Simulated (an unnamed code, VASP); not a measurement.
Na32F31: PBEsol and HSE06

The system is a supercell of composition Na32F31 with a charge of +1 per cell. A run at the HSE06 level (63 atoms, 1×1×1 shifted k mesh) needed 9.2 s in the unnamed code, on one NVIDIA GB200 GPU and 8 threads of an Arm Neoverse V2.

Cell: 63 atoms, edges of 9.260 Å, angles of 90°, 12.60 Å³ per atom. Single point with forces, populations and analysis of states, run with the unnamed code. Settings: plane waves to 420 eV with PAW; a 1×1×1 shifted k mesh; no spin polarisation; symmetry off. HSE06 took 9.2 s on one NVIDIA GB200 GPU and 8 threads of an Arm Neoverse V2. Result: gap 7.96 eV, largest force 0.019 eV/Å.

The cell is the same as above. Single point with forces, stress and fields on a grid, run with VASP 6.6.1. Settings: plane waves to 520 eV with PAW (F, Na_pv); a 1×1×1 shifted k mesh; no spin polarisation; symmetry off. PBEsol result: largest force 0.018 eV/Å.

The HSE06 run was launched with:
    dft run in.yaml --threads 8 --pin off --max-ram 118750MiB --runs-dir r --events-out ev --progress --plain --backend cuda --devices 0, --max-vram 170GiB

Times are wall-clock times, each measured once on a shared host, where other jobs can slow it. Other jobs may have used the GPU too. The unnamed code was a development build of December 2026, and later builds may differ in speed. Gaps lie between the cell's highest filled and lowest empty level on the k mesh. The results hold for the settings shown, and need not be converged.
